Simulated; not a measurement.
# B2H3SCl: results and run times by method

B2H3SCl (SMILES BSBCl) has 7 atoms, and is taken here as neutral and with spin multiplicity 1. A geometry optimisation at the PBE0-D4/def2-SVP level (79 basis functions) took 6.6 s, on 2 threads of an AMD EPYC 9R45 (Zen 5). Every run below took under a minute.

Neighbour distances at the start: B–Cl 1.75 Å, B–S 1.80 to 1.83 Å, B–H 1.21 Å. Geometry optimisations, run with an electronic-structure code.

| Method | Basis | Energy (hartree) | Dipole (D) | Wall time | Hardware |
| --- | --- | --- | --- | --- | --- |
| PBE-D4 | def2-TZVP (154 functions) | −909.55384 | 0.04 | 31 s | 1 thread, Arm Neoverse V2 |
| r²SCAN-D4 | def2-SVP (79 functions) | −909.55953 | 0.12 | 24 s | 1 thread, Intel Xeon Platinum 8259CL (Cascade Lake) |

No ratio is drawn from the two times, since the runs differ in hardware and settings.

Neighbour distances at the start: B–Cl 1.69 Å, B–S 1.78 to 1.81 Å, B–H 1.17 Å. Geometry optimisations, computed with an electronic-structure code. Settings: def2-SVP (79 functions).

| Method | Energy (hartree) | Dipole (D) | Wall time | Hardware | Notes |
| --- | --- | --- | --- | --- | --- |
| HF | −907.90971 | 0.20 | 9.3 s | 1 thread, Arm Neoverse V2 |  |
| PBE0-D4 | −909.29117 | 0.12 | 6.6 s | 2 threads, AMD EPYC 9R45 (Zen 5) | unrestricted |

No ratio is drawn from the two times, since the runs differ in hardware and settings.

The PBE0-D4/def2-SVP run was launched with `dft run input.yaml --threads 2 --pin off --max-ram 3072MiB --backend cpu --events-out ev --progress --plain --runs-dir out`.

Times are wall-clock times, each measured once on a shared host, where other jobs can slow it. The times of the program are those of a development build of December 2026. Unless noted, its times include a search for a lower state from other starts. The results hold for the settings shown, and need not be converged.
